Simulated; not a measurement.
How long does PBE0 take for CrH8O4?

CrH8O4 has 13 atoms, and is taken here with a charge of +1 and with spin multiplicity 4, which need not be its ground state. A run at the PBE0-D4/def2-TZVP level (217 basis functions) took 7.5 s, on 4 threads of an Intel Xeon 6975P-C (Granite Rapids). Every run below took under ten seconds.

Neighbour distances: Cr–O 2.04 Å, O–H 0.97 Å. Single points, computed with an electronic-structure code. Settings: def2-TZVP (217 functions); unrestricted; no search from other starts. Hardware for each run: 4 threads of an Intel Xeon 6975P-C (Granite Rapids).

Method     Energy (hartree)  Wall time  Notes
PBE-D4     −1349.58412       2.5 s      started from an earlier run
r²SCAN-D4  −1349.96424       9.0 s      started from an earlier run
PBE0-D4    −1349.60405       7.5 s

No ratio to PBE-D4 is drawn for r²SCAN-D4 or PBE0-D4, because of different settings or a start from an earlier run. ⟨S²⟩ of the unrestricted determinant reaches 4.23, against 3.75 for a pure spin state.

The PBE0-D4 run was launched with:
    dft run in.yaml --threads 4 --pin off --events-out ev --progress --plain --max-ram 8704MiB

Each time is the wall time of a single run on a host shared with other jobs, which makes it rough. The program was a development build of December 2026, and later builds may differ in speed. The results hold for the settings shown, and need not be converged.
